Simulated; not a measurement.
# How long does HSE06 take for Ta23O59F?

The system is a supercell of composition Ta23O59F with a charge of −2 per cell. A run at the HSE06 level (83 atoms, 1×1×1 k mesh) finished in 30 s, on one NVIDIA H100 GPU and 4 threads of an AMD EPYC 7R13 (Zen 3), building on an earlier run. Every run below took under a minute.

Cell: 83 atoms, edges of 13.272, 13.272 and 10.709 Å, angles of 90°, 90° and 50.9°, 17.63 Å³ per atom. Single points with forces, run with an electronic-structure code. Settings: a 1×1×1 k mesh; no spin polarisation. Hardware for each run: one NVIDIA H100 GPU and 4 threads of an AMD EPYC 7R13 (Zen 3).

| Method | Basis | Gap (eV) | Largest force (eV/Å) | Wall time | Notes |
| --- | --- | --- | --- | --- | --- |
| PBEsol | PAW (an earlier set), 420 eV | 2.75 | 0.031 | 4.2 s | started from an earlier run |
| r²SCAN | PAW (an earlier set), 500 eV | 3.19 | 0.344 | 3.9 s |  |
| HSE06 | PAW (an earlier set), 420 eV | 4.26 | 0.717 | 30 s | started from an earlier run; also populations and analysis of states |

No ratio to PBEsol is drawn for r²SCAN or HSE06, since the runs differ in settings. The gap is 1.51 eV wider with HSE06 than with PBEsol.

Times are wall-clock times, each measured once on a shared host, where other jobs can slow it. Other jobs may have used the GPU too. The program was a development build of December 2026, and later builds may differ in speed. Gaps lie between the cell's highest filled and lowest empty level on the k mesh. Results belong to these settings; their convergence is not shown here.
